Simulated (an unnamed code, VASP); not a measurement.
# In3AlN4: results and run times by method

The system is a crystal of composition In3AlN4. A run at the HSE06 level (8 atoms, 4×4×2 k mesh) needed 33 s in the unnamed code, on 4 threads of an Intel Xeon 6975P-C (Granite Rapids).

Cell: 8 atoms, space group P-4m2, edges of 3.410, 3.410 and 9.725 Å, angles of 90°, 14.14 Å³ per atom. Single points with forces, stress and bands on a path, run with the unnamed code. Settings: no spin polarisation. Hardware for each run: 4 threads of an Intel Xeon 6975P-C (Granite Rapids).

| Method | Basis | k mesh | Gap (eV) | Pressure (GPa) | Largest force (eV/Å) | Wall time | Notes |
| --- | --- | --- | --- | --- | --- | --- | --- |
| PBE | PAW, 420 eV | 8×8×4 | 0.25 | 4.0 | 0.067 | 4.5 s |  |
| r²SCAN | PAW, 500 eV | 8×8×4 | 0.56 | 0.0 | 0.004 | 6.3 s |  |
| HSE06 | PAW, 420 eV | 4×4×2 | 1.23 | −1.3 | 0.145 | 33 s |  |
| PBE0 | PAW, 420 eV | 4×4×2 | 1.90 | −1.4 | 0.152 | 35 s | also fields on a grid |

No ratio to PBE is drawn for r²SCAN, HSE06 or PBE0, since the runs differ in settings.

The cell is the same as above. Single points with forces and stress, run with VASP 6.6.1. Settings: no spin polarisation. Each one ran with 1 MPI rank on an Intel Xeon.

| Method | Basis | k mesh | Gap (eV) | Pressure (GPa) | Largest force (eV/Å) | Notes |
| --- | --- | --- | --- | --- | --- | --- |
| PBE | PAW (Al, In_d, N), 600 eV | 8×8×4 | 0.24 | 4.1 | 0.097 |  |
| r²SCAN | PAW (Al, In_d, N), 660 eV | 6×6×2 | 0.58 | 0.4 | 0.050 | also fields on a grid |
| PBE0 | PAW (Al, In_d, N), 520 eV | 4×4×2 | 1.93 | −1.3 | 0.124 |  |

Starting cell: 8 atoms, space group P-4m2, edges of 3.443, 3.443 and 9.805 Å, angles of 90°, 14.53 Å³ per atom. Relaxation of cell and atoms, run with the unnamed code. Settings: plane waves to 500 eV with PAW; a 6×6×2 k mesh; no spin polarisation. r²SCAN took 12 s on 4 threads of an Intel Xeon 6975P-C (Granite Rapids). Result: relaxed volume 14.14 Å³/atom, gap 0.55 eV.

The HSE06 run was launched with `dft run input.yaml --threads 4 --pin off --max-ram 6451MiB --backend cpu --events-out ev --progress --plain --runs-dir out`.

Each time is the wall time of a single run on a host shared with other jobs, which makes it rough. The times of the unnamed code are those of a development build of December 2026. Gaps are read on the k mesh, which can miss the band edges. Results belong to these settings; their convergence is not shown here.
